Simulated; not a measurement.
# SiNH4O2I: results and run times by method

SiNH4O2I (SMILES N[Si](O)(O)I) has 9 atoms, and is taken here as neutral and with spin multiplicity 1. A run at the CCSD(T)/def2-TZVPP level (241 basis functions) needed 3.5 min, on 4 threads of an Arm Neoverse V2. Every run below took under five minutes.

Neighbour distances include: Si–I 2.46 Å, Si–O 1.63 Å, Si–N 1.69 Å, O–H 0.96 Å. Single points, run with an electronic-structure code. Settings: core potential. Each one ran with 4 threads of an Arm Neoverse V2.

| Method | Basis | Energy (hartree) | Correlation energy (hartree) | HOMO–LUMO gap (eV) | Dipole (D) | Wall time | Notes |
| --- | --- | --- | --- | --- | --- | --- | --- |
| BLYP-D4 | def2-TZVPP (241 functions) | −795.02099 | – | 5.26 | – | 1.8 s |  |
| revPBE-D4 | def2-TZVPP (241 functions) | −795.03392 | – | 5.44 | – | 1.8 s |  |
| B97M-V | def2-TZVPP (241 functions) | −794.96159 | – | 6.07 | – | 7.5 s |  |
| r²SCAN-D4 | def2-TZVPP (241 functions) | −795.10021 | – | 6.17 | 2.05 | 4.3 s | also forces |
| BHLYP-D4 | def2-TZVPP (241 functions) | −794.96833 | – | 9.32 | – | 3.1 s |  |
| HSE06-D4 | def2-TZVPP (241 functions) | −794.76551 | – | 6.75 | – | 3.0 s |  |
| PBE0-D4 | def2-TZVPP (241 functions) | −794.78330 | – | 7.51 | – | 2.7 s |  |
| PBE-QIDH | def2-TZVPP (241 functions) | −794.51801 | – | – | – | 5.5 s | 12 frozen orbitals |
| MP2 | def2-QZVPP (443 functions) | −793.96956 | −1.54324 | – | – | 16 s | 12 frozen orbitals |
| RPA@PBE | def2-TZVPP (241 functions) | −794.20819 | −1.86158 | – | – | 5.5 s | 12 frozen orbitals |
| CCSD(T) | def2-TZVPP (241 functions) | −793.73624 | −1.33086 | – | – | 3.5 min | 12 frozen orbitals |

At the same numerical settings on the same kind of machine, PBE-QIDH/def2-TZVPP took about 3.1 times as long as BLYP-D4/def2-TZVPP, RPA@PBE/def2-TZVPP about 3.1 times and CCSD(T)/def2-TZVPP about 120 times. No ratio to BLYP-D4/def2-TZVPP is drawn for r²SCAN-D4/def2-TZVPP or MP2/def2-QZVPP, since the runs differ in settings.

The CCSD(T)/def2-TZVPP run was launched with `dft run in.yaml --threads 4 --pin off --events-out ev --progress --plain --max-ram 10444MiB`.

Each time is the wall time of a single run on a shared host, where other jobs can slow it. The program was a development build of December 2026, and later builds may differ in speed. Unless noted, its times include a search for a lower state from other starts. Results belong to these settings; their convergence is not shown here.
